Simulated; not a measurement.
# Timings for Al2SiNH7: r²SCAN and PBE0

Al2SiNH7 (SMILES [AlH2][N]([AlH2])[SiH3]) has 11 atoms, and is taken here as neutral and with spin multiplicity 3, which need not be its ground state. A run at the PBE0/def2-TZVPD level (229 basis functions) needed 70 s, on 2 threads of an Intel Xeon 6975P-C (Granite Rapids). Every run below took under five minutes.

Neighbour distances: Si–N 1.77 Å, Al–N 1.82 Å, Si–H 1.51 Å, Al–H 1.59 to 1.60 Å. Single point, run with an electronic-structure code. Settings: def2-TZVPD (229 functions); unrestricted. PBE0 took 70 s on 2 threads of an Intel Xeon 6975P-C (Granite Rapids). Result: energy −832.80002 hartree.

Another geometry was used too. Neighbour distances: Si–N 1.76 Å, Al–N 1.81 Å, Si–H 1.49 to 1.50 Å, Al–H 1.58 to 1.59 Å. Single point, computed with an electronic-structure code. Settings: def2-SVP (103 functions); unrestricted; no search from other starts. r²SCAN-D4 took 3.9 s on 2 threads of an Intel Xeon 6975P-C (Granite Rapids). Result: energy −832.78309 hartree.

The PBE0/def2-TZVPD run was launched with `dft run input.yaml --threads 2 --pin off --max-ram 4350MiB --events-out events.jsonl --progress --plain --runs-dir runs`.

Each time is the wall time of a single run on a host shared with other jobs, which makes it rough. The times of the program are those of a development build of December 2026. Unless noted, its times include a search for a lower state from other starts. The results hold for the settings shown, and need not be converged.
